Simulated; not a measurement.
# C5H8O at 8 levels of theory: results, times and hardware

C5H8O (SMILES CC1=C(O)CC1) has 14 atoms, and is taken here as neutral and with spin multiplicity 1. A run at the CCSD(T)/def2-TZVPP level (298 basis functions) finished in 12 min, on 4 threads of an Arm Neoverse V2.

Neighbour distances: C–O 1.35 Å, C–C 1.34 to 1.56 Å, O–H 0.96 Å, C–H 1.09 to 1.10 Å. Single points, run with an electronic-structure code. Hardware for each run: 4 threads of an Arm Neoverse V2.

| Method | Basis | Energy (hartree) | Correlation energy (hartree) | HOMO–LUMO gap (eV) | Dipole (D) | Wall time | Notes |
| --- | --- | --- | --- | --- | --- | --- | --- |
| PBE-D4 | def2-TZVPP (298 functions) | −270.29585 | – | 4.93 | 1.35 | 2.8 s | also forces |
| r²SCAN-D4 | def2-TZVPP (298 functions) | −270.47207 | – | 5.67 | 1.38 | 4.6 s | also forces |
| PBE0-D4 | def2-TZVPP (298 functions) | −270.32070 | – | 6.95 | – | 2.9 s |  |
| ωB97M-V | def2-TZVPP (298 functions) | −270.50893 | – | 10.52 | 1.40 | 11 s | also forces |
| ωB97X-V | def2-TZVPP (298 functions) | −270.54796 | – | 11.10 | – | 7.5 s |  |
| B2PLYP | def2-TZVPP (298 functions) | −270.39471 | – | – | – | 6.0 s | 6 frozen orbitals |
| MP2 | def2-QZVPP (582 functions) | −270.06189 | −1.13776 | – | – | 28 s | 6 frozen orbitals |
| CCSD(T) | def2-TZVPP (298 functions) | −270.06505 | −1.15313 | – | – | 12 min | 6 frozen orbitals |

With matching settings and hardware, r²SCAN-D4/def2-TZVPP took about 1.7 times as long as PBE-D4/def2-TZVPP, and ωB97M-V/def2-TZVPP about 4.0 times. No ratio to PBE-D4/def2-TZVPP is drawn for the other higher levels, since the runs differ in settings.

The CCSD(T)/def2-TZVPP run was launched with `dft run in.yaml --threads 4 --pin off --events-out ev --progress --plain --max-ram 10444MiB`.

Times are wall-clock times, each measured once on a host shared with other jobs, which makes it rough. The program was a development build of December 2026, and later builds may differ in speed. Unless noted, its times include a search for a lower state from other starts. Results belong to these settings; their convergence is not shown here.
